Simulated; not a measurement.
# What r²SCAN and CCSD(T) cost for GeSiH5SBr

GeSiH5SBr (SMILES S[SiH2][GeH2][Br]) has 9 atoms, and is taken here as neutral and with spin multiplicity 1. A run at the CCSD(T)/def2-SVP level (125 basis functions) finished in 11 s, on 2 threads of an Intel Xeon 6975P-C (Granite Rapids). Every run below took under a minute.

Neighbour distances include: Ge–Br 2.35 Å, Ge–Si 2.40 Å, Si–S 2.17 Å, Ge–H 1.54 Å. Single points, run with an electronic-structure code. Each one ran with 2 threads of an Intel Xeon 6975P-C (Granite Rapids).
- MP2 (def2-TZVPP, 250 functions; 28 frozen orbitals): 5.7 s; energy −5338.09297 hartree, correlation energy −0.83133 hartree
- CCSD(T) (def2-SVP, 125 functions; 28 frozen orbitals): 11 s; energy −5337.18621 hartree, correlation energy −0.74999 hartree

No cost ratio is given, since the runs differ in settings.

Another geometry was used too. Neighbour distances include: Ge–Br 2.29 Å, Ge–Si 2.37 Å, Si–S 2.14 Å, Ge–H 1.52 to 1.53 Å. Single point, computed with an electronic-structure code. Settings: def2-SVP (125 functions); no search from other starts. r²SCAN-D4 took 1.4 s on 2 threads of an Intel Xeon 6975P-C (Granite Rapids). Result: energy −5341.06195 hartree, HOMO–LUMO gap 5.02 eV.

The CCSD(T)/def2-SVP run was launched with `dft run input.yaml --threads 2 --pin off --max-ram 5220MiB --events-out events.jsonl --progress --plain --runs-dir runs`.

Times are wall-clock times, each measured once on a shared host, where other jobs can slow it. The program was a development build of December 2026, and later builds may differ in speed. Unless noted, its times include a search for a lower state from other starts. The results hold for the settings shown, and need not be converged.
